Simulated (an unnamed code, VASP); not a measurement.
# GeBi2O4: results and run times by method

The system is a crystal of composition GeBi2O4. A relaxation of cell and atoms at the r²SCAN+rVV10 level (7 atoms, 6×4×4 k mesh) finished in 27 s in the unnamed code, on 4 threads of an Intel Xeon 6975P-C (Granite Rapids).

Starting cell: 7 atoms, space group P2/m, edges of 3.600, 6.003 and 5.525 Å, angles of 107.8°, 90° and 90°, 16.24 Å³ per atom. Relaxation of cell and atoms, computed with the unnamed code. Settings: plane waves to 500 eV with PAW; a 6×4×4 k mesh; no spin polarisation. r²SCAN+rVV10 took 27 s on 4 threads of an Intel Xeon 6975P-C (Granite Rapids). Result: relaxed volume 16.26 Å³/atom, gap 0.03 eV.

The cell is the same as at the start above. Single point with forces and stress, run with VASP 6.6.1. Settings: plane waves to 600 eV with PAW (Bi_d, Ge_d, O); a 6×4×4 k mesh; no spin polarisation; PBEsol. Result: gap 0.21 eV, pressure 0.0 GPa, largest force 0.013 eV/Å.

The r²SCAN+rVV10 run was launched with `dft run input.yaml --threads 4 --pin off --max-ram 4608MiB --backend cpu --events-out ev --progress --plain --runs-dir out`.

Each time is the wall time of a single run on a host shared with other jobs, which makes it rough. The times of the unnamed code are those of a development build of December 2026. Gaps are read on the k mesh, which can miss the band edges. The results hold for the settings shown, and need not be converged.
